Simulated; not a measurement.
# How long does CCSD(T) take for CH5OS?

CH5OS has 8 atoms, and is taken here with a charge of −1 and with spin multiplicity 1. A run at the CCSD(T)/def2-TZVPPD level (213 basis functions) finished in 47 s, on 4 threads of an Arm Neoverse V1. Every run below took under a minute.

Neighbour distances: C–S 1.82 Å, O–H 0.96 to 1.00 Å, C–H 1.10 Å. No bond of normal length joins H2O and CH3S, which come within 2.15 Å. Single points, run with an electronic-structure code. Settings: def2-TZVPPD (213 functions). Each one ran with 4 threads of an Arm Neoverse V1.

| Method | Energy (hartree) | Correlation energy (hartree) | HOMO–LUMO gap (eV) | Wall time | Notes |
| --- | --- | --- | --- | --- | --- |
| PBE-D4 | −514.33586 | – | – | 1.2 s |  |
| r²SCAN-D4 | −514.54767 | – | – | 2.6 s |  |
| B3LYP-D4 | −514.67553 | – | – | 2.1 s |  |
| PBE0-D4 | −514.37156 | – | 4.31 | 1.8 s |  |
| ωB97M-V | −514.56204 | – | – | 5.5 s |  |
| CCSD(T) | −513.95338 | −0.70334 | – | 47 s | 7 frozen orbitals |

On like hardware and at like settings, r²SCAN-D4 took about 2.1 times as long as PBE-D4, ωB97M-V about 4.4 times and CCSD(T) about 37 times.

The CCSD(T) run was launched with `dft run in.yaml --threads 4 --pin off --events-out ev --progress --plain --max-ram 9574MiB`.

Each time is the wall time of a single run on a host shared with other jobs, which makes it rough. The program was a development build of December 2026, and later builds may differ in speed. Unless noted, its times include a search for a lower state from other starts. Results belong to these settings; their convergence is not shown here.
